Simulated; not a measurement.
# Timings for Be64C32: PBEsol and HSE06

The system is a supercell of composition Be64C32. A run at the HSE06 level (96 atoms, 1×1×1 shifted k mesh) took 14 s, on one NVIDIA GB300 GPU and 8 threads of an Arm Neoverse V2.

Cell: 96 atoms, edges of 8.621 Å, angles of 90°, 6.67 Å³ per atom. Single point with forces, populations and analysis of states, run with an electronic-structure code. Settings: plane waves to 420 eV with PAW; a 1×1×1 shifted k mesh; no spin polarisation; symmetry off. HSE06 took 14 s on one NVIDIA GB300 GPU and 8 threads of an Arm Neoverse V2. Result: largest force 0.125 eV/Å.

At one k point in this cell, the results of HSE06 may be off.

Starting cell: 96 atoms, edges of 8.621 Å, angles of 90°, 6.67 Å³ per atom. Its atoms' positions may differ from those above. Relaxation of the atoms, computed with an electronic-structure code. Further output: populations. Settings: plane waves to 420 eV with PAW; a 1×1×1 shifted k mesh; no spin polarisation; symmetry off. PBEsol took 6.9 s on one NVIDIA GB300 GPU and 8 threads of an Arm Neoverse V2. Result: gap 1.38 eV.

The HSE06 run was launched with `dft run in.yaml --threads 8 --pin off --max-ram 118750MiB --runs-dir r --events-out ev --progress --plain --backend cuda --devices 0,`.

Each time is the wall time of a single run on a shared host, where other jobs can slow it. Other jobs may have used the GPU too. The program was a development build of December 2026, and later builds may differ in speed. Gaps lie between the cell's highest filled and lowest empty level on the k mesh. The 1×1×1 mesh is coarse, and a denser one would cost more. Results belong to these settings; their convergence is not shown here.
